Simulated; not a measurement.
# How long does CCSD(T) take for C3H7AlO2?

C3H7AlO2 has 13 atoms, and is taken here as neutral and with spin multiplicity 1. A run at the CCSD(T)/def2-TZVPP level (295 basis functions) took 11 min, on 4 threads of an Arm Neoverse V2.

Neighbour distances include: Al–O 1.94 Å, Al–C 1.95 Å, C–O 1.26 to 1.30 Å, C–C 1.53 Å. Single points, computed with an electronic-structure code. Each run used 4 threads of an Arm Neoverse V2.

| Method | Basis | Energy (hartree) | Correlation energy (hartree) | HOMO–LUMO gap (eV) | Dipole (D) | Wall time | Notes |
| --- | --- | --- | --- | --- | --- | --- | --- |
| PBE-D4 | def2-TZVPP (295 functions) | −511.09606 | – | 4.31 | 1.50 | 2.6 s | also forces |
| r²SCAN-D4 | def2-TZVPP (295 functions) | −511.37357 | – | 4.78 | 1.52 | 4.9 s | also forces |
| PBE0-D4 | def2-TZVPP (295 functions) | −511.13012 | – | 6.73 | – | 3.2 s |  |
| ωB97M-V | def2-TZVPP (295 functions) | −511.42563 | – | 11.14 | 1.39 | 12 s | also forces |
| ωB97X-V | def2-TZVPP (295 functions) | −511.41996 | – | 11.51 | – | 8.5 s |  |
| B2PLYP | def2-TZVPP (295 functions) | −511.22037 | – | – | – | 6.0 s | 10 frozen orbitals |
| MP2 | def2-QZVPP (565 functions) | −510.60330 | −1.12596 | – | – | 27 s | 10 frozen orbitals |
| CCSD(T) | def2-TZVPP (295 functions) | −510.59065 | −1.13287 | – | – | 11 min | 10 frozen orbitals |

At the same numerical settings on the same kind of machine, r²SCAN-D4/def2-TZVPP took about 1.9 times as long as PBE-D4/def2-TZVPP, and ωB97M-V/def2-TZVPP about 4.3 times. No ratio to PBE-D4/def2-TZVPP is drawn for the other higher levels, since the runs differ in settings.

The CCSD(T)/def2-TZVPP run was launched with `dft run in.yaml --threads 4 --pin off --events-out ev --progress --plain --max-ram 10444MiB`.

Each time is the wall time of a single run on a host shared with other jobs, which makes it rough. The program was a development build of December 2026, and later builds may differ in speed. Unless noted, its times include a search for a lower state from other starts. Results belong to these settings; their convergence is not shown here.
